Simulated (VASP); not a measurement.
# What LDA and r²SCAN cost for PNH6O4

The system is a periodic cell of composition PNH6O4. A run at the r²SCAN level (48 atoms, 4×3×3 k mesh) finished in 5.4 min in VASP, on one NVIDIA H100 GPU and 4 MPI ranks on an AMD EPYC 7R13 (Zen 3). Every run below took under ten minutes.

Cell: 48 atoms, space group P2_12_12_1, edges of 7.168, 7.944 and 8.568 Å, angles of 90°, 10.17 Å³ per atom. Single points with forces, stress and field gradients, computed with VASP 6.6.1. Settings: no spin polarisation. Each one ran with one NVIDIA H100 GPU and 4 MPI ranks on an AMD EPYC 7R13 (Zen 3).

| Method | Basis | k mesh | Gap (eV) | Pressure (GPa) | Largest force (eV/Å) | Wall time |
| --- | --- | --- | --- | --- | --- | --- |
| LDA | PAW (H, N, O, P), 520 eV | 5×4×4 | 5.03 | −4.0 | 0.808 | 5.3 min |
| r²SCAN | PAW (H, N, O, P), 580 eV | 4×3×3 | 5.76 | −4.3 | 0.849 | 5.4 min |

No cost ratio is given, since the runs differ in settings. The forces show that the atoms are well away from equilibrium. The time of r²SCAN includes a first step with PBE, which took 2.2 min. A busy host probably lengthened the runs of LDA and r²SCAN.

Each step of the r²SCAN run was launched with `mpirun -np 4 vasp_std > vasp.out`.

Each time is the wall time of a single run on a host shared with other jobs, which makes it rough. Other jobs may have used the GPU too. Gaps are read on the k mesh, which can miss the band edges. The results hold for the settings shown, and need not be converged.
